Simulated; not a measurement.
# C4HF3O: results and run times by method

C4HF3O (SMILES O=C=CC(F)=C(F)F) has 9 atoms, and is taken here as neutral and with spin multiplicity 1. A run at the CCSD(T)/def2-SVP level (117 basis functions) took 25 s, on 2 threads of an Intel Xeon at 2.7 GHz. Every run below took under a minute.

Neighbour distances: C–F 1.32 to 1.34 Å, C–O 1.16 Å, C–C 1.33 to 1.45 Å, C–H 1.09 Å. Single points, run with an electronic-structure code. Each one ran with 2 threads of an Intel Xeon at 2.7 GHz.
- MP2 (def2-TZVPP, 262 functions; 8 frozen orbitals): 9.6 s; energy −526.93915 hartree, correlation energy −1.56845 hartree
- CCSD(T) (def2-SVP, 117 functions; 8 frozen orbitals): 25 s; energy −526.01806 hartree, correlation energy −1.28971 hartree

No ratio is drawn from the two times, since the runs differ in settings.

Another geometry was used too. Neighbour distances: C–F 1.32 to 1.35 Å, C–O 1.15 Å, C–C 1.31 to 1.45 Å, C–H 1.08 Å. Single point, run with an electronic-structure code. Settings: def2-SVP (117 functions); no search from other starts. r²SCAN-D4 took 1.7 s on 2 threads of an Intel Xeon at 2.7 GHz. Result: energy −527.05155 hartree.

The CCSD(T)/def2-SVP run was launched with `dft run input.yaml --threads 2 --pin off --max-ram 4350MiB --events-out events.jsonl --progress --plain --runs-dir runs`.

Times are wall-clock times, each measured once on a host shared with other jobs, which makes it rough. The program was a development build of December 2026, and later builds may differ in speed. Unless noted, its times include a search for a lower state from other starts. Results belong to these settings; their convergence is not shown here.
